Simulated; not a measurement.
# Timings for K3Cl4: PBE, CCSD(T) and more

K3Cl4 has 7 atoms, and is taken here with a charge of −1 and with spin multiplicity 1. A run at the CCSD(T)/def2-SVPD level (189 basis functions) took 1.8 min, on 4 threads of an Arm Neoverse V1, building on an earlier run. Every run below took under five minutes.

Neighbour distances: K–K 3.96 to 4.20 Å, K–Cl 2.85 to 3.15 Å. Single points, computed with an electronic-structure code. Settings: no search from other starts. Each one ran with 4 threads of an Arm Neoverse V1.

| Method | Basis | Energy (hartree) | Correlation energy (hartree) | HOMO–LUMO gap (eV) | Wall time | Notes |
| --- | --- | --- | --- | --- | --- | --- |
| BLYP-D4 | def2-TZVPD (292 functions) | −3641.09185 | – | 1.91 | 9.5 s | started from an earlier run |
| PBE-D4 | def2-TZVPD (292 functions) | −3639.69466 | – | 2.08 | 9.0 s | started from an earlier run; also forces |
| r²SCAN-D4 | def2-TZVPD (292 functions) | −3640.88075 | – | 2.91 | 16 s | started from an earlier run |
| HF | STO-3G (75 functions) | −3598.00608 | – | 9.05 | 0.40 s |  |
| BHLYP-D4 | def2-TZVPD (292 functions) | −3641.15434 | – | 5.15 | 17 s | started from an earlier run |
| CAM-B3LYP-D4 | def2-TZVPD (292 functions) | −3641.24836 | – | 5.45 | 17 s | started from an earlier run |
| PBE0-D4 | def2-TZVPD (292 functions) | −3639.99035 | – | 3.78 | 16 s | started from an earlier run |
| MP2 | def2-TZVPD (292 functions) | −3637.26356 | −1.28228 | – | 10 s | 35 frozen orbitals; started from an earlier run |
| CCSD(T) | def2-SVPD (189 functions) | −3636.03097 | −0.85499 | – | 1.8 min | 35 frozen orbitals; started from an earlier run |

No ratio to PBE-D4/def2-TZVPD is drawn for the higher levels, since the runs differ in settings.

The CCSD(T)/def2-SVPD run was launched with `dft run in.yaml --threads 4 --pin off --events-out ev --progress --plain --max-ram 4787MiB`.

Times are wall-clock times, each measured once on a host shared with other jobs, which makes it rough. The times of the program are those of a development build of December 2026. Results belong to these settings; their convergence is not shown here.
